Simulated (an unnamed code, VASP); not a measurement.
# How long does HSE06 take for InSi23O47?

The system is a supercell of composition InSi23O47 with a charge of +1 per cell. A run at the HSE06 level (71 atoms, 1×1×1 k mesh) needed 8.6 min in VASP, on one NVIDIA H100 GPU and 4 MPI ranks on an AMD EPYC 7R13 (Zen 3).

Cell: 71 atoms, edges of 10.042, 10.042 and 11.019 Å, angles of 90°, 90° and 120°, 13.55 Å³ per atom. Single points with forces, stress and fields on a grid, computed with VASP 6.6.1. Settings: a 1×1×1 k mesh; no spin polarisation.

| Method | Basis | Largest force (eV/Å) | Wall time | Hardware | Notes |
| --- | --- | --- | --- | --- | --- |
| PBE | PAW (In_d, O, Si), 520 eV | 0.077 | 12 min | 1 MPI rank, Intel Xeon |  |
| r²SCAN | PAW (In_d, O, Si), 580 eV | 0.487 | 28 min | 1 MPI rank, Intel Xeon |  |
| HSE06 | PAW (In_d, O, Si), 520 eV | 0.632 | 8.6 min | 1 × NVIDIA H100 + 4 MPI ranks, AMD EPYC 7R13 (Zen 3) | PRECFOCK = Fast |

No ratio to PBE is drawn for r²SCAN or HSE06, since the runs differ in hardware or settings. The times of r²SCAN and HSE06 include a first step with PBE, which took 9.3 min and 2.4 min. A busy host probably lengthened the run of HSE06.

Another structure of this composition: 71 atoms, edges of 9.902, 9.902 and 10.886 Å, angles of 90°, 90° and 120°, 13.02 Å³ per atom. Single points with forces and populations, run with the unnamed code. Settings: no spin polarisation. Each run used one NVIDIA H100 GPU and 4 threads of an AMD EPYC 7R13 (Zen 3).

| Method | Basis | k mesh | Gap (eV) | Largest force (eV/Å) | Notes |
| --- | --- | --- | --- | --- | --- |
| PBEsol | PAW, 420 eV | 3×3×3 | 4.23 | 0.040 |  |
| r²SCAN | PAW, 500 eV | 1×1×1 shifted | 5.18 | 0.383 | symmetry off; also analysis of states |

Each step of the HSE06 run was launched with `mpirun -np 4 vasp_gam > vasp.out`.

Each time is the wall time of a single run on a host shared with other jobs, which makes it rough. Other jobs may have used the GPU too. Gaps lie between the cell's highest filled and lowest empty level on the k mesh. The 1×1×1 mesh is coarse, and a denser one would cost more. The results hold for the settings shown, and need not be converged.
